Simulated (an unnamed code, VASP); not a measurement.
# How long does r²SCAN take for BaWO4?

The system is a periodic cell of composition BaWO4. A relaxation of cell and atoms at the r²SCAN+rVV10 level (6 atoms, 4×8×4 k mesh) finished in 87 s in the unnamed code, on 2 threads of an Arm Neoverse V2.

Starting cell: 6 atoms, edges of 5.496, 3.133 and 5.506 Å, angles of 90°, 90.7° and 90°, 15.80 Å³ per atom. Relaxation of cell and atoms, computed with the unnamed code. Further output: fields on a grid. Settings: plane waves to 500 eV with PAW; a 4×8×4 k mesh; no spin polarisation. r²SCAN+rVV10 took 87 s on 2 threads of an Arm Neoverse V2. Result: relaxed volume 15.88 Å³/atom, gap 1.77 eV.

The cell is the same as at the start above. Single point with forces, stress and fields on a grid, run with VASP 6.6.1. Settings: plane waves to 600 eV with PAW (Ba_sv, O, W_sv); a 4×6×4 k mesh; no spin polarisation; PBEsol. Result: gap 1.28 eV, pressure 2.3 GPa, largest force 0.086 eV/Å.

The r²SCAN+rVV10 run was launched with `dft run input.yaml --threads 2 --pin off --max-ram 2211MiB --backend cpu --events-out ev --progress --plain --runs-dir out`.

Times are wall-clock times, each measured once on a shared host, where other jobs can slow it. The unnamed code was a development build of December 2026, and later builds may differ in speed. Gaps are read on the k mesh, which can miss the band edges. The results hold for the settings shown, and need not be converged.
